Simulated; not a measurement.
# CH4OS2W: results and run times by method

CH4OS2W has 9 atoms, and is taken here as neutral and with spin multiplicity 1. A run at the CCSD(T)/def2-SVP level (116 basis functions) took 30 s, on 2 threads of an Arm Neoverse V1.

Neighbour distances include: W–S 2.13 to 2.34 Å, W–O 1.70 Å, W–C 2.10 Å, S–H 1.36 Å. Single points, computed with an electronic-structure code. Settings: core potential. Each one ran with 2 threads of an Arm Neoverse V1.
- MP2 (def2-TZVPP, 258 functions; 12 frozen orbitals): 11 s; energy −977.99017 hartree, correlation energy −1.29894 hartree
- CCSD(T) (def2-SVP, 116 functions; 12 frozen orbitals): 30 s; energy −977.26801 hartree, correlation energy −1.02820 hartree

No cost ratio is given, since the runs differ in settings.

The CCSD(T)/def2-SVP run was launched with `dft run input.yaml --threads 2 --pin off --max-ram 5220MiB --events-out events.jsonl --progress --plain --runs-dir runs`.

Each time is the wall time of a single run on a host shared with other jobs, which makes it rough. The program was a development build of December 2026, and later builds may differ in speed. Unless noted, its times include a search for a lower state from other starts. Results belong to these settings; their convergence is not shown here.
